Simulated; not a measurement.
# BH3TeS at 6 levels of theory: results, times and hardware

BH3TeS has 6 atoms, and is taken here as neutral and with spin multiplicity 1. A run at the CCSD(T)/def2-TZVPP level (165 basis functions) needed 49 s, on 2 threads of an Arm Neoverse V2. Every run below took under a minute.

Neighbour distances: B–Te 1.93 Å, S–H 1.34 Å, B–H 1.18 Å. No bond of normal length joins BHTe and H2S, which come within 4.00 Å. Single points, computed with an electronic-structure code. Settings: def2-TZVPP (165 functions); core potential. Hardware for each run: 2 threads of an Arm Neoverse V2.

| Method | Energy (hartree) | Correlation energy (hartree) | HOMO–LUMO gap (eV) | Wall time | Notes |
| --- | --- | --- | --- | --- | --- |
| PBE-D4 | −692.64701 | – | – | 1.5 s |  |
| r²SCAN-D4 | −692.92635 | – | – | 3.4 s |  |
| B3LYP-D4 | −692.99198 | – | – | 2.3 s |  |
| PBE0-D4 | −692.70175 | – | 5.49 | 2.4 s |  |
| ωB97M-V | −692.79445 | – | – | 7.5 s |  |
| CCSD(T) | −691.75122 | −0.78482 | – | 49 s | 10 frozen orbitals |

On like hardware and at like settings, r²SCAN-D4 took about 2.3 times as long as PBE-D4, ωB97M-V about 5.0 times and CCSD(T) about 33 times.

The CCSD(T) run was launched with `dft run in.yaml --threads 2 --pin off --events-out ev --progress --plain --max-ram 4352MiB`.

Each time is the wall time of a single run on a host shared with other jobs, which makes it rough. The times of the program are those of a development build of December 2026. Unless noted, its times include a search for a lower state from other starts. The results hold for the settings shown, and need not be converged.
